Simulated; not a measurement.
# C3H8O2Si: results and run times by method

C3H8O2Si (SMILES OC1COC1[SiH3]) has 14 atoms, and is taken here as neutral and with spin multiplicity 1. A run at the CCSD(T)/def2-SVP level (128 basis functions) finished in 27 s, on 2 threads of an Arm Neoverse V2. Every run below took under a minute.

Neighbour distances include: Si–C 1.91 Å, C–O 1.39 to 1.45 Å, C–C 1.55 to 1.56 Å, Si–H 1.49 Å. Single points, computed with an electronic-structure code. Each run used 2 threads of an Arm Neoverse V2.
- PBE0 (def2-SVPD, 194 functions; also forces): 8.1 s; energy −558.32148 hartree, HOMO–LUMO gap 7.66 eV, dipole 0.91 D
- MP2 (def2-TZVPP, 309 functions; 10 frozen orbitals): 11 s; energy −558.07661 hartree, correlation energy −1.10039 hartree
- CCSD(T) (def2-SVP, 128 functions; 10 frozen orbitals): 27 s; energy −557.52461 hartree, correlation energy −0.96652 hartree

No ratio to PBE0/def2-SVPD is drawn for MP2/def2-TZVPP or CCSD(T)/def2-SVP, since the runs differ in settings.

Another geometry was used too. Neighbour distances include: Si–C 1.90 Å, C–O 1.40 to 1.45 Å, C–C 1.53 to 1.54 Å, Si–H 1.46 Å. Single point, computed with an electronic-structure code. Settings: def2-SVP (128 functions); no search from other starts. r²SCAN-D4 took 2.4 s on 2 threads of an Arm Neoverse V2. Result: energy −558.53728 hartree, HOMO–LUMO gap 6.24 eV.

The CCSD(T)/def2-SVP run was launched with `dft run input.yaml --threads 2 --pin off --max-ram 5220MiB --events-out events.jsonl --progress --plain --runs-dir runs`.

Times are wall-clock times, each measured once on a shared host, where other jobs can slow it. The times of the program are those of a development build of December 2026. Unless noted, its times include a search for a lower state from other starts. The results hold for the settings shown, and need not be converged.
